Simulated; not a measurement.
# What r²SCAN and CCSD(T) cost for B2NHF2

B2NHF2 (SMILES B=NB(F)F) has 6 atoms, and is taken here as neutral and with spin multiplicity 1. A run at the CCSD(T)/def2-TZVP level (161 basis functions) took 39 s, on 2 threads of an Arm Neoverse V1. Every run below took under a minute.

Neighbour distances: B–F 1.32 Å, B–N 1.25 to 1.41 Å, B–H 1.18 Å. Single points, computed with an electronic-structure code. Each one ran with 2 threads of an Arm Neoverse V1.

| Method | Basis | Energy (hartree) | Correlation energy (hartree) | HOMO–LUMO gap (eV) | Dipole (D) | Wall time | Notes |
| --- | --- | --- | --- | --- | --- | --- | --- |
| PBE0 | def2-TZVPD (200 functions) | −304.71091 | – | 8.15 | 2.85 | 4.2 s | also forces |
| CCSD(T) | def2-TZVP (161 functions) | −304.49915 | −0.90757 | – | – | 39 s | 5 frozen orbitals |

No ratio is drawn from the two times, since the runs differ in settings.

Another geometry was used too. Neighbour distances: B–F 1.32 Å, B–N 1.25 to 1.39 Å, B–H 1.14 Å. Single point, run with an electronic-structure code. Settings: def2-SVP (75 functions); no search from other starts. r²SCAN-D4 took 1.1 s on 2 threads of an Arm Neoverse V1. Result: energy −304.52610 hartree.

The CCSD(T)/def2-TZVP run was launched with `dft run input.yaml --threads 2 --pin off --max-ram 4350MiB --events-out events.jsonl --progress --plain --runs-dir runs`.

Each time is the wall time of a single run on a host shared with other jobs, which makes it rough. The times of the program are those of a development build of December 2026. Unless noted, its times include a search for a lower state from other starts. Results belong to these settings; their convergence is not shown here.
